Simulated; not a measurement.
# How long does CCSDTQ take for CH2Ga?

CH2Ga has 4 atoms, and is taken here as neutral and with spin multiplicity 2. A run at the CCSDTQ/cc-pVDZ level (51 basis functions) took 23 s, on one NVIDIA H100 GPU and 2 threads of an AMD EPYC 7R13 (Zen 3). Every run below took under a minute.

Neighbour distances: Ga–C 1.98 Å, C–H 1.09 Å. Single points, run with an electronic-structure code.

| Method | Basis | Energy (hartree) | Correlation energy (hartree) | Wall time | Hardware | Notes |
| --- | --- | --- | --- | --- | --- | --- |
| PBE | cc-pVTZ (101 functions) | −1963.77742 | – | 12 s | 1 × NVIDIA H100 + 2 threads, AMD EPYC 7R13 (Zen 3) | unrestricted |
| r²SCAN | cc-pVTZ (101 functions) | −1964.08924 | – | 14 s | 1 × NVIDIA H100 + 2 threads, AMD EPYC 7R13 (Zen 3) | unrestricted |
| HF | cc-pVTZ (101 functions) | −1962.27118 | – | 7.5 s | 1 thread, AMD EPYC 7R13 (Zen 3) | unrestricted |
| B3LYP | cc-pVTZ (101 functions) | −1964.18503 | – | 7.0 s | 1 × NVIDIA H100 + 2 threads, AMD EPYC 7R13 (Zen 3) | unrestricted |
| PBE0 | cc-pVTZ (101 functions) | −1963.82305 | – | 6.0 s | 1 × NVIDIA H100 + 2 threads, AMD EPYC 7R13 (Zen 3) | unrestricted |
| ωB97M-V | cc-pVTZ (101 functions) | −1964.00099 | – | 6.5 s | 1 × NVIDIA H100 + 2 threads, AMD EPYC 7R13 (Zen 3) | unrestricted |
| B2PLYP | cc-pVTZ (101 functions) | −1963.67687 | – | 8.5 s | 1 × NVIDIA H100 + 2 threads, AMD EPYC 7R13 (Zen 3) | 15 frozen orbitals; unrestricted |
| RPA@PBE | cc-pVTZ (101 functions) | −1962.62108 | −0.37884 | 12 s | 1 × NVIDIA H100 + 2 threads, AMD EPYC 7R13 (Zen 3) | 15 frozen orbitals; unrestricted |
| CCSD(T) | cc-pVTZ (101 functions) | −1962.50332 | −0.23212 | 24 s | 1 × NVIDIA H100 + 2 threads, AMD EPYC 7R13 (Zen 3) | 15 frozen orbitals; unrestricted |
| CCSDT(Q) | cc-pVTZ (101 functions) | −1962.50447 | −0.23327 | 34 s | 1 × NVIDIA H100 + 2 threads, AMD EPYC 7R13 (Zen 3) | 15 frozen orbitals; unrestricted |
| CCSDTQ | cc-pVDZ (51 functions) | −1962.38577 | −0.20109 | 23 s | 1 × NVIDIA H100 + 2 threads, AMD EPYC 7R13 (Zen 3) | 15 frozen orbitals; restricted open-shell |

No ratio to PBE/cc-pVTZ is drawn for the higher levels, because of different settings or searches for a lower state. CCSDT(Q)/cc-pVTZ lies 1.15 millihartree below CCSD(T)/cc-pVTZ.

Another geometry was used too. Neighbour distances: Ga–C 2.03 Å, C–H 1.03 to 1.07 Å. The geometry need not be a minimum. Single points, run with an electronic-structure code. Settings: cc-pVDZ (51 functions); unrestricted. Each run used 1 thread of an Arm Neoverse N1.

| Method | Energy (hartree) | Correlation energy (hartree) | Wall time | Notes |
| --- | --- | --- | --- | --- |
| PBE | −1963.69180 | – | 2.6 s |  |
| MP2 | −1962.34571 | −0.15922 | 5.5 s | 15 frozen orbitals |

No ratio is drawn from the two times, because of searches for a lower state.

The CCSDTQ/cc-pVDZ run was launched with `dft run in.yaml --threads 2 --pin off --events-out ev --progress --plain --max-ram 24576MiB --backend cuda --devices 0, --max-vram 18GiB`.

Times are wall-clock times, each measured once on a shared host, where other jobs can slow it. Other jobs may have used the GPU too. The times of the program are those of a development build of December 2026. Unless noted, its times include a search for a lower state from other starts. The results hold for the settings shown, and need not be converged.
